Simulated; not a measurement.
# Timings for Pb4Se3S: LDA and HSE06

The system is a crystal of composition Pb4Se3S. A run at the HSE06 level (8 atoms, 6×6×4 k mesh) took 38 min, on 4 threads of an Intel Xeon at 2.5 GHz (Skylake/Cascade Lake).

Cell: 8 atoms, space group C2/m, edges of 4.184, 7.245 and 7.241 Å, angles of 99.6°, 90° and 106.8°, 25.87 Å³ per atom. Single points with forces, stress and bands on a path, computed with an electronic-structure code. Settings: plane waves to 420 eV with PAW; no spin polarisation.

| Method | k mesh | Gap (eV) | Pressure (GPa) | Largest force (eV/Å) | Wall time | Hardware |
| --- | --- | --- | --- | --- | --- | --- |
| LDA-D3(BJ) | 10×10×6 | 0.08 | 0.0 | 0.000 | 48 s | 4 threads, Intel Xeon at 2.7 GHz |
| HSE06 | 6×6×4 | 0.36 | 6.7 | 0.013 | 38 min | 4 threads, Intel Xeon at 2.5 GHz (Skylake/Cascade Lake) |

No cost ratio is given, since the runs differ in hardware and settings.

The HSE06 run was launched with `dft run input.yaml --threads 4 --pin off --max-ram 10240MiB --backend cpu --events-out ev --progress --plain --runs-dir out`.

Each time is the wall time of a single run on a shared host, where other jobs can slow it. The program was a development build of December 2026, and later builds may differ in speed. Gaps are read on the k mesh, which can miss the band edges. The results hold for the settings shown, and need not be converged.
